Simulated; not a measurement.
# Timings for HgSi2H6: PBE, CCSD(T) and more

HgSi2H6 has 9 atoms, and is taken here as neutral and with spin multiplicity 1. A run at the CCSD(T)/def2-TZVPP level (227 basis functions) finished in 5.1 min, on 4 threads of an Arm Neoverse V1, building on an earlier run.

Neighbour distances: Hg–Si 2.51 Å, Si–H 1.50 Å. Single points, computed with an electronic-structure code. Settings: no search from other starts; core potential; started from an earlier run. Hardware for each run: 4 threads of an Arm Neoverse V1.

| Method | Basis | Energy (hartree) | Correlation energy (hartree) | HOMO–LUMO gap (eV) | Wall time | Notes |
| --- | --- | --- | --- | --- | --- | --- |
| PBE-D4 | def2-TZVP (153 functions) | −735.82198 | – | 3.81 | 1.6 s |  |
| revPBE-D4 | def2-TZVP (153 functions) | −736.07216 | – | 3.84 | 1.5 s |  |
| B97M-V | def2-TZVP (153 functions) | −735.93008 | – | 4.06 | 6.5 s |  |
| r²SCAN-D4 | def2-TZVP (153 functions) | −736.10520 | – | 4.20 | 2.9 s |  |
| HF | def2-TZVP (153 functions) | −733.89184 | – | 9.62 | 1.0 s |  |
| CAM-B3LYP-D4 | def2-TZVP (153 functions) | −736.06312 | – | 7.28 | 2.3 s |  |
| HSE06-D4 | def2-TZVP (153 functions) | −735.83125 | – | 4.65 | 2.1 s |  |
| ωB97X-V | def2-TZVP (153 functions) | −735.96716 | – | 9.09 | 5.5 s |  |
| MP2 | def2-TZVP (153 functions) | −734.59704 | −0.70519 | – | 1.2 s | 10 frozen orbitals |
| RPA@PBE | def2-TZVP (153 functions) | −734.92714 | −1.09078 | – | 3.0 s | 10 frozen orbitals |
| CCSD(T) | def2-TZVPP (227 functions) | −734.85554 | −0.96249 | – | 5.1 min | 10 frozen orbitals |

No ratio to PBE-D4/def2-TZVP is drawn for the higher levels, because of different settings or a start from an earlier run.

The CCSD(T)/def2-TZVPP run was launched with `dft run in.yaml --threads 4 --pin off --events-out ev --progress --plain --max-ram 3916MiB`.

Times are wall-clock times, each measured once on a shared host, where other jobs can slow it. The times of the program are those of a development build of December 2026. Results belong to these settings; their convergence is not shown here.
